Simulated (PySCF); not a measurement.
# What ωB97X and PBE0 cost for C4H12AlSi

C4H12AlSi (SMILES C=[C]([AlH3-])[SiH2]CC) has 18 atoms, and is taken here with a charge of −1 and with spin multiplicity 1. A TDDFT calculation at the PBE0/6-31++G** level (188 basis functions) needed 52 s in PySCF, on 1 thread of an Arm Neoverse N1. Every run below took under a minute.

Neighbour distances include: Si–C 1.87 to 1.91 Å, Al–C 2.08 Å, C–C 1.34 to 1.52 Å, Si–H 1.48 to 1.49 Å. TDDFT calculations with polarisability, run with PySCF 2.14.0 (with in-house routines). Settings: density fitting. Hardware for each run: 1 thread of an Arm Neoverse N1.
- PBE0 (6-31++G**, 188 functions; 1 singlet and 5 triplets; also fields on a grid): 52 s; lowest singlet excitation 4.50 eV, HOMO–LUMO gap 5.22 eV
- ωB97X (MINI, 50 functions; 1 singlet): 15 s; lowest singlet excitation 5.70 eV, HOMO–LUMO gap 11.42 eV

No ratio is drawn from the two times, since the runs differ in settings.

Times are wall-clock times, each measured once on a shared host, where other jobs can slow it. Results belong to these settings; their convergence is not shown here.
